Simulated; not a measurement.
# Timings for C5H3N3O: r²SCAN, CCSD(T) and more

C5H3N3O (SMILES N#Cc1cncn1C=O) has 12 atoms, and is taken here as neutral and with spin multiplicity 1. A run at the CCSD(T)/def2-SVP level (141 basis functions) took 71 s, on 2 threads of an Arm Neoverse V2. Every run below took under five minutes.

Neighbour distances: C–O 1.20 Å, C–N 1.16 to 1.41 Å, C–C 1.38 to 1.42 Å, C–H 1.09 to 1.11 Å. Single points, run with an electronic-structure code. Hardware for each run: 2 threads of an Arm Neoverse V2.

| Method | Basis | Energy (hartree) | Correlation energy (hartree) | Wall time | Notes |
| --- | --- | --- | --- | --- | --- |
| MP2 | def2-TZVPP (321 functions) | −431.00911 | −1.57356 | 20 s | 9 frozen orbitals |
| CCSD(T) | def2-SVP (141 functions) | −430.31116 | −1.36755 | 71 s | 9 frozen orbitals |

No cost ratio is given, since the runs differ in settings.

Another geometry was used too. Neighbour distances: C–O 1.19 Å, C–N 1.15 to 1.39 Å, C–C 1.37 to 1.40 Å, C–H 1.07 to 1.10 Å. Single point, run with an electronic-structure code. Settings: def2-SVP (141 functions); no search from other starts. r²SCAN-D4 took 3.6 s on 2 threads of an Arm Neoverse V2. Result: energy −431.23293 hartree, HOMO–LUMO gap 3.88 eV.

The CCSD(T)/def2-SVP run was launched with `dft run input.yaml --threads 2 --pin off --max-ram 5220MiB --events-out events.jsonl --progress --plain --runs-dir runs`.

Times are wall-clock times, each measured once on a shared host, where other jobs can slow it. The times of the program are those of a development build of December 2026. Unless noted, its times include a search for a lower state from other starts. Results belong to these settings; their convergence is not shown here.
